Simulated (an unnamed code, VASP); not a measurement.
# How long does PBE0 take for CsHgCl3?

The system is a crystal of composition CsHgCl3. A run at the PBE0 level (5 atoms, 2×2×2 k mesh) took 3.6 min in VASP, with 1 MPI rank on an AMD EPYC 9R14 (Zen 4).

Cell: 5 atoms, space group Pm-3m, edges of 5.322 Å, angles of 90°, 30.15 Å³ per atom. Single points with forces, stress and bands on a path, computed with the unnamed code. Settings: a 6×6×6 k mesh; no spin polarisation. Each run used 2 threads of an Arm Neoverse V1.

| Method | Basis | Gap (eV) | Pressure (GPa) |
| --- | --- | --- | --- |
| PBE | PAW, 420 eV | none | 1.3 |
| r²SCAN | PAW, 500 eV | none | 0.0 |

Another cell: 5 atoms, space group Pm-3m, edges of 5.132 Å, angles of 90°, 27.03 Å³ per atom. Single point with fields on a grid, run with VASP 6.6.1. Settings: plane waves to 400 eV with PAW (Cl, Cs_sv, Hg); a 2×2×2 k mesh; no spin polarisation. PBE0 took 3.6 min with 1 MPI rank on an AMD EPYC 9R14 (Zen 4). Result: gap 1.22 eV, pressure 5.3 GPa.

The time of PBE0 includes a first step with PBE, which took 10 s.

Starting cell: 5 atoms, space group Pm-3m, edges of 5.268 Å, angles of 90°, 29.24 Å³ per atom. Relaxation of cell and atoms, run with the unnamed code. Further output: fields on a grid. Settings: plane waves to 500 eV with PAW; a 4×4×4 k mesh; no spin polarisation; r²SCAN+rVV10. Result: relaxed volume 29.43 Å³/atom, no gap.

Each step of the PBE0 run was launched with `mpirun -np 1 vasp_std > vasp.out`.

Each time is the wall time of a single run on a shared host, where other jobs can slow it. The unnamed code was a development build of December 2026. Gaps are read on the k mesh, which can miss the band edges. Results belong to these settings; their convergence is not shown here.
